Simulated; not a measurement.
# C6H7Cl: results and run times by method

C6H7Cl (SMILES C=CC=C(Cl)C=C) has 14 atoms, and is taken here as neutral and with spin multiplicity 1. A run at the CCSD(T)/def2-SVP level (137 basis functions) took 62 s, on 2 threads of an Intel Xeon at 2.5 GHz (Skylake/Cascade Lake). Every run below took under five minutes.

Neighbour distances: C–Cl 1.75 Å, C–C 1.35 to 1.45 Å, C–H 1.10 Å. Single points, run with an electronic-structure code. Each one ran with 2 threads of an Intel Xeon at 2.5 GHz (Skylake/Cascade Lake).

| Method | Basis | Energy (hartree) | Correlation energy (hartree) | Wall time | Notes |
| --- | --- | --- | --- | --- | --- |
| MP2 | def2-TZVPP (326 functions) | −691.97289 | −1.15584 | 39 s | 11 frozen orbitals |
| CCSD(T) | def2-SVP (137 functions) | −691.44144 | −1.03635 | 62 s | 11 frozen orbitals |

No ratio is drawn from the two times, since the runs differ in settings.

Another geometry was used too. Neighbour distances: C–Cl 1.74 Å, C–C 1.33 to 1.44 Å, C–H 1.08 Å. Single point, computed with an electronic-structure code. Settings: def2-SVP (137 functions); no search from other starts. r²SCAN-D4 took 5.4 s on 2 threads of an Intel Xeon at 2.5 GHz (Skylake/Cascade Lake). Result: energy −692.50512 hartree, HOMO–LUMO gap 3.26 eV.

The CCSD(T)/def2-SVP run was launched with `dft run input.yaml --threads 2 --pin off --max-ram 5220MiB --events-out events.jsonl --progress --plain --runs-dir runs`.

Each time is the wall time of a single run on a shared host, where other jobs can slow it. The times of the program are those of a development build of December 2026. Unless noted, its times include a search for a lower state from other starts. The results hold for the settings shown, and need not be converged.
